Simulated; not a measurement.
# Timings for Nb4CoP: LDA, r²SCAN and more

The system is a crystal of composition Nb4CoP. A run at the r²SCAN level (12 atoms, 5×5×7 k mesh) finished in 18 s, on 4 threads of an Intel Xeon Platinum 8488C (Sapphire Rapids). Every run below took under five minutes.

Cell: 12 atoms, space group P4/mcc, edges of 6.118, 6.118 and 4.996 Å, angles of 90°, 15.58 Å³ per atom. Single points with forces and stress, run with an electronic-structure code.
- LDA (all-electron LAPW; 5×5×6 mesh; spin-polarised; also bands on a path): 3.0 min on 8 threads of an AMD EPYC 7R13 (Zen 3); no gap, pressure −9.1 GPa, largest force 0.465 eV/Å
- PBEsol (all-electron LAPW; 5×5×6 mesh; spin-polarised; also populations): 1.8 min on 8 threads of an Intel Xeon Platinum 8259CL (Cascade Lake); no gap, pressure −4.9 GPa, largest force 0.407 eV/Å
- r²SCAN (plane waves to 500 eV with PAW (an earlier set); 5×5×7 mesh; no spin polarisation; also fields on a grid): 18 s on 4 threads of an Intel Xeon Platinum 8488C (Sapphire Rapids); no gap, pressure −0.2 GPa, largest force 0.550 eV/Å

No ratio to LDA is drawn for r²SCAN, since the runs differ in hardware and settings.

The r²SCAN run was launched with `dft run input.yaml --threads 4 --pin off --max-ram 10240MiB --backend cpu --events-out ev --progress --plain --runs-dir out`.

Each time is the wall time of a single run on a shared host, where other jobs can slow it. The program was a development build of December 2026, and later builds may differ in speed. With spin, its times can include a search for a lower state. Some runs may not have reached the lowest state. Results belong to these settings; their convergence is not shown here.
